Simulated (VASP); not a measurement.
# MgF at 2 levels of theory: results, times and hardware

The system is a crystal of composition MgF. A run at the HSE06 level (2 atoms, 4×4×4 k mesh) finished in 3.1 min in VASP, with 1 MPI rank on an Intel Xeon Platinum 8481C (Sapphire Rapids).

Cell: 2 atoms, space group Pm-3m, edges of 2.973 Å, angles of 90°, 13.14 Å³ per atom. Single points, computed with VASP 6.6.1. Settings: plane waves to 520 eV with PAW (F, Mg); no spin polarisation.

| Method | k mesh | Gap (eV) | Pressure (GPa) | Wall time | Hardware |
| --- | --- | --- | --- | --- | --- |
| PBE | 11×11×11 | none | 8.6 | 15 s | 1 MPI rank, Intel Xeon Platinum 8559C (Emerald Rapids) |
| HSE06 | 4×4×4 | none | 6.6 | 3.1 min | 1 MPI rank, Intel Xeon Platinum 8481C (Sapphire Rapids) |

No cost ratio is given, since the runs differ in hardware and settings. The time of HSE06 includes a first step with PBE, which took 7.2 s. A busy host probably lengthened the run of PBE.

Each step of the HSE06 run was launched with `mpirun -np 1 vasp_std > vasp.out`.

Each time is the wall time of a single run on a shared host, where other jobs can slow it. The 4×4×4 mesh is coarse, and a denser one would cost more. Results belong to these settings; their convergence is not shown here.
